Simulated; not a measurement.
# GaSi53H: results and run times by method

The system is a supercell of composition GaSi53H with a charge of +1 per cell. A run at the HSE06 level (55 atoms, 1×1×1 shifted k mesh) took 47 s, on one NVIDIA H100 GPU and 2 threads of an AMD EPYC 7R13 (Zen 3), building on an earlier run. Every run below took under a minute.

Cell: 55 atoms, edges of 11.603 Å, angles of 60°, 20.08 Å³ per atom. Single points with forces, computed with an electronic-structure code. Settings: spin-polarised; total moment held. Each run used one NVIDIA H100 GPU and 2 threads of an AMD EPYC 7R13 (Zen 3).

| Method | Basis | k mesh | Gap (eV) | Largest force (eV/Å) | Net moment (μB) | Wall time | Notes |
| --- | --- | --- | --- | --- | --- | --- | --- |
| r²SCAN | PAW (an earlier set), 500 eV | 2×2×2 shifted | none | 0.168 | 1.00 | 13 s |  |
| HSE06 | PAW (an earlier set), 420 eV | 1×1×1 shifted | – | 0.290 | – | 47 s | started from an earlier run; also populations, field gradients and analysis of states |

No cost ratio is given, since the runs differ in settings. At one k point in this cell, the results of HSE06 may be off.

Times are wall-clock times, each measured once on a host shared with other jobs, which makes it rough. Other jobs may have used the GPU too. The program was a development build of December 2026, and later builds may differ in speed. With spin, its times can include a search for a lower state. The results hold for the settings shown, and need not be converged.
